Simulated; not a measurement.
# BSiNH at 14 levels of theory: results, times and hardware

BSiNH has 4 atoms, and is taken here with a charge of +1 and with spin multiplicity 1. A run at the CCSD(T)/def2-QZVPP level (214 basis functions) finished in 23 s, on 1 thread of an Arm Neoverse V1.

Neighbour distances: Si–N 1.68 Å, B–N 1.27 Å, B–H 1.17 Å. Single points, computed with an electronic-structure code.

| Method | Basis | Energy (hartree) | Correlation energy (hartree) | HOMO–LUMO gap (eV) | Wall time | Hardware | Notes |
| --- | --- | --- | --- | --- | --- | --- | --- |
| PBE | cc-pVDZ (51 functions) | −369.15807 | – | 4.69 | 0.45 s | 1 thread, Intel Xeon Platinum 8488C (Sapphire Rapids) |  |
| r²SCAN | cc-pVDZ (51 functions) | −369.33234 | – | – | 0.90 s | 1 thread, Intel Xeon Platinum 8488C (Sapphire Rapids) |  |
| HF | cc-pVDZ (51 functions) | −368.41384 | – | – | 0.63 s | 1 thread, Intel Xeon Platinum 8488C (Sapphire Rapids) | unrestricted |
| B3LYP | cc-pVDZ (51 functions) | −369.44012 | – | – | 0.61 s | 1 thread, Intel Xeon Platinum 8488C (Sapphire Rapids) |  |
| PBE0 | cc-pVDZ (51 functions) | −369.18803 | – | 6.78 | 0.60 s | 1 thread, Intel Xeon Platinum 8488C (Sapphire Rapids) |  |
| ωB97M-V | cc-pVDZ (51 functions) | −369.38248 | – | 11.13 | 1.8 s | 1 thread, Intel Xeon Platinum 8488C (Sapphire Rapids) |  |
| B2PLYP | cc-pVDZ (51 functions) | −369.21866 | – | – | 0.87 s | 1 thread, Intel Xeon Platinum 8488C (Sapphire Rapids) | 7 frozen orbitals |
| MP2 | cc-pVDZ (51 functions) | −368.69682 | −0.28297 | – | 0.51 s | 1 thread, Intel Xeon Platinum 8488C (Sapphire Rapids) | 7 frozen orbitals; also forces |
| RPA@PBE | cc-pVDZ (51 functions) | −368.86765 | −0.47840 | – | 0.87 s | 1 thread, Intel Xeon Platinum 8488C (Sapphire Rapids) | 7 frozen orbitals |
| MRCISD+Q(8,8) | cc-pVDZ (51 functions) | −368.73272 | – | – | 7.0 s | 1 thread, Intel Xeon Platinum 8488C (Sapphire Rapids) | frozen core |
| SC-NEVPT2(8,8) | cc-pVDZ (51 functions) | −368.67779 | – | – | 5.5 s | 1 thread, Intel Xeon Platinum 8488C (Sapphire Rapids) | frozen core |
| CCSD(T) | cc-pVDZ (51 functions) | −368.73339 | −0.31954 | – | 0.54 s | 1 thread, Intel Xeon Platinum 8488C (Sapphire Rapids) | 7 frozen orbitals |
| CCSD(T) | def2-QZVPP (214 functions) | −368.86502 | −0.40261 | – | 23 s | 1 thread, Arm Neoverse V1 | 7 frozen orbitals |
| BCCD(T) | cc-pVDZ (51 functions) | −368.73355 | −0.31970 | – | 0.66 s | 1 thread, Intel Xeon Platinum 8488C (Sapphire Rapids) | 7 frozen orbitals |
| CCSDT(Q) | cc-pVDZ (51 functions) | −368.73531 | −0.32147 | – | 11 s | 1 thread, Intel Xeon Platinum 8488C (Sapphire Rapids) | 7 frozen orbitals |

On like hardware and at like settings, SC-NEVPT2(8,8)/cc-pVDZ took about 3.1 times as long as ωB97M-V/cc-pVDZ, and CCSDT(Q)/cc-pVDZ about 6.0 times. No ratio to ωB97M-V/cc-pVDZ is drawn for some of the others, because of different hardware or settings or a very short run. CCSDT(Q)/cc-pVDZ lies 1.92 millihartree below CCSD(T)/cc-pVDZ.

The CCSD(T)/def2-QZVPP run was launched with `dft run in.yaml --threads 1 --pin off --events-out ev --progress --plain --max-ram 2393MiB`.

Times are wall-clock times, each measured once on a host shared with other jobs, which makes it rough. The program was a development build of December 2026, and later builds may differ in speed. Unless noted, its times include a search for a lower state from other starts. Results belong to these settings; their convergence is not shown here.
